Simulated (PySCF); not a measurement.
# Timings for B2H6O6: PBE, CCSD(T) and more

B2H6O6 has 14 atoms, and is taken here as neutral and with spin multiplicity 1. A run at the CCSD(T)/def2-SVP level (142 basis functions) finished in 3.9 min in PySCF, on 8 threads of an Arm Neoverse N1. Every run below took under five minutes.

Neighbour distances: B–O 1.35 to 1.61 Å, O–H 0.96 to 1.19 Å. The geometry comes from a search for a transition state. Single points, computed with PySCF 2.14.0. Settings: density fitting. Hardware for each run: 8 threads of an Arm Neoverse N1.

| Method | Basis | Energy (hartree) | Correlation energy (hartree) | HOMO–LUMO gap (eV) | Dipole (D) | Wall time | Notes |
| --- | --- | --- | --- | --- | --- | --- | --- |
| PBE-D4 | def2-TZVPP (332 functions) | −504.62653 | – | 6.45 | 4.52 | 25 s |  |
| SVWN5 | def2-TZVPP (332 functions) | −501.43377 | – | 6.50 | 4.65 | 20 s |  |
| r²SCAN-D4 | def2-TZVPP (332 functions) | −504.92925 | – | 7.46 | 4.62 | 52 s |  |
| B3LYP-D4 | def2-TZVPP (332 functions) | −505.19661 | – | 8.37 | 4.67 | 23 s |  |
| PBE0-D4 | def2-TZVPP (332 functions) | −504.63264 | – | 9.02 | 4.67 | 23 s |  |
| ωB97M-V | def2-TZVPP (332 functions) | −505.02818 | – | 12.86 | 4.68 | 94 s |  |
| PBE-QIDH | def2-TZVPP (332 functions) | −504.56373 | – | – | – | 25 s | 8 frozen orbitals |
| MP2 | def2-TZVPP (332 functions) | −504.20913 | −1.66152 | – | – | 8.4 s | 8 frozen orbitals |
| CCSD(T) | def2-SVP (142 functions) | −503.30383 | −1.36895 | – | – | 3.9 min | 8 frozen orbitals |

At the same numerical settings on the same kind of machine, ωB97M-V/def2-TZVPP took about 3.7 times as long as PBE-D4/def2-TZVPP, PBE-QIDH/def2-TZVPP about as long and MP2/def2-TZVPP about 0.33 times. A ratio under one can come from fewer iterations or a quieter host. No ratio to PBE-D4/def2-TZVPP is drawn for CCSD(T)/def2-SVP, since the runs differ in settings.

The CCSD(T)/def2-SVP run was launched with `python input.py`.

Each time is the wall time of a single run on a shared host, where other jobs can slow it. The results hold for the settings shown, and need not be converged.
